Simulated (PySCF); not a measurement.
# What OPBE and PBE0 cost for C5H6ClO2

C5H6ClO2 (SMILES O=C([O-])C1(CCl)CC1) has 14 atoms, and is taken here with a charge of −1 and with spin multiplicity 1. An NMR calculation at the PBE0/pcSseg-1 level (173 basis functions) took 22 s in PySCF, on 1 thread of an Arm Neoverse V2.

Neighbour distances: C–Cl 1.80 Å, C–O 1.23 to 1.24 Å, C–C 1.49 to 1.60 Å, C–H 1.08 to 1.09 Å. NMR calculations with field gradients, computed with PySCF 2.14.0 (with in-house routines). Settings: pcSseg-1 (173 functions); density fitting. Each one ran with 1 thread of an Arm Neoverse V2.
- OPBE (also a triplet excitation): 31 s; mean C shielding 136.2 ppm, mean H shielding 30.04 ppm, HOMO–LUMO gap 4.15 eV
- PBE0: 22 s; mean C shielding 133.3 ppm, mean H shielding 30.11 ppm, HOMO–LUMO gap 6.78 eV

No ratio is drawn from the two times, since the runs differ in settings.

Each time is the wall time of a single run on a host shared with other jobs, which makes it rough. The results hold for the settings shown, and need not be converged.
